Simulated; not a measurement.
# How long does CCSD(T) take for C4H4Si?

C4H4Si has 9 atoms, and is taken here with a charge of −1 and with spin multiplicity 2. A run at the CCSD(T)/def2-SVP level (94 basis functions) needed 14 s, on 1 thread of an AMD EPYC 9R45 (Zen 5).

Neighbour distances: Si–C 1.78 to 1.88 Å, C–C 1.22 to 1.28 Å, Si–H 1.51 to 1.55 Å, C–H 1.07 to 1.11 Å. Single points, computed with an electronic-structure code. Settings: def2-SVP (94 functions); unrestricted. Hardware for each run: 1 thread of an AMD EPYC 9R45 (Zen 5).
- PBE: 1.6 s; energy −443.59622 hartree
- HF: 2.8 s; energy −442.34319 hartree
- B3LYP: 1.8 s; energy −443.97464 hartree
- MP2 (9 frozen orbitals): 1.8 s; energy −442.93805 hartree, correlation energy −0.59487 hartree
- CCSD(T) (9 frozen orbitals): 14 s; energy −443.01312 hartree, correlation energy −0.66993 hartree

No ratio to PBE is drawn for B3LYP, MP2 or CCSD(T), because of different settings or searches for a lower state. MP2 gives 89 % of the correlation energy of CCSD(T).

The CCSD(T) run was launched with `dft run run.yaml --threads 1 --pin off --max-ram 3480MiB --events-out events.jsonl --progress --plain --runs-dir runs`.

Each time is the wall time of a single run on a shared host, where other jobs can slow it. The program was a development build of December 2026, and later builds may differ in speed. Unless noted, its times include a search for a lower state from other starts. Results belong to these settings; their convergence is not shown here.
